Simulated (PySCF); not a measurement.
# The cost of calculations on AcH4

AcH4 has 5 atoms, and is taken here with a charge of −1 and with spin multiplicity 1. A run at the TPSSh level (107 basis functions) finished in 11 s in PySCF, on 2 threads of an Intel Xeon Platinum 8488C (Sapphire Rapids), building on an earlier run. Every run below took under a minute.

Neighbour distances: Ac–H 2.30 Å. Single points with forces, computed with PySCF 2.14.0. Settings: Ac Stuttgart RSC 1997 with ECP60, H def2-SVP (107 functions); density fitting; started from an earlier run. Hardware for each run: 2 threads of an Intel Xeon Platinum 8488C (Sapphire Rapids).

| Method | Energy (hartree) | HOMO–LUMO gap (eV) | Wall time |
| --- | --- | --- | --- |
| TPSSh | −377.86483 | 2.28 | 11 s |
| ωB97X | −378.00894 | 5.23 | 12 s |

No ratio is drawn from the two times, because of a start from an earlier run.

The TPSSh run was launched with `OMP_NUM_THREADS=2 python run.py`.

Each time is the wall time of a single run on a host shared with other jobs, which makes it rough. Results belong to these settings; their convergence is not shown here.
